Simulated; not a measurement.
# C12H10N2O2Ta at 3 levels of theory: results, times and hardware

C12H10N2O2Ta has 27 atoms, and is taken here with a charge of −1 and with spin multiplicity 1. A run at the PBE0-D4/def2-TZVP level (596 basis functions) took 3.2 s, on one NVIDIA H100 GPU and 2 threads of an AMD EPYC 7R13 (Zen 3).

Neighbour distances include: Ta–N 2.05 Å, Ta–C 2.39 to 2.50 Å, C–O 1.19 Å, C–N 1.21 Å. Single points, computed with an electronic-structure code. Settings: def2-TZVP (596 functions); no search from other starts; density fitting; core potential. Hardware for each run: one NVIDIA H100 GPU and 2 threads of an AMD EPYC 7R13 (Zen 3).
- PBE-D4 (started from an earlier run): 4.1 s; energy −779.93485 hartree, HOMO–LUMO gap 1.59 eV
- BHLYP-D4 (started from an earlier run): 3.6 s; energy −780.18456 hartree, HOMO–LUMO gap 4.55 eV
- PBE0-D4: 3.2 s; energy −779.90927 hartree, HOMO–LUMO gap 3.26 eV

No ratio to PBE-D4 is drawn for BHLYP-D4 or PBE0-D4, because of different settings or a start from an earlier run. The highest filled level lies above zero in at least one run, where the extra charge is then held only by the finite basis.

The PBE0-D4 run was launched with `dft run in.yaml --threads 2 --pin off --events-out ev --progress --plain --max-ram 22528MiB --backend cuda --devices 0, --max-vram 18GiB`.

Each time is the wall time of a single run on a host shared with other jobs, which makes it rough. Other jobs may have used the GPU too. The times of the program are those of a development build of December 2026. Results belong to these settings; their convergence is not shown here.
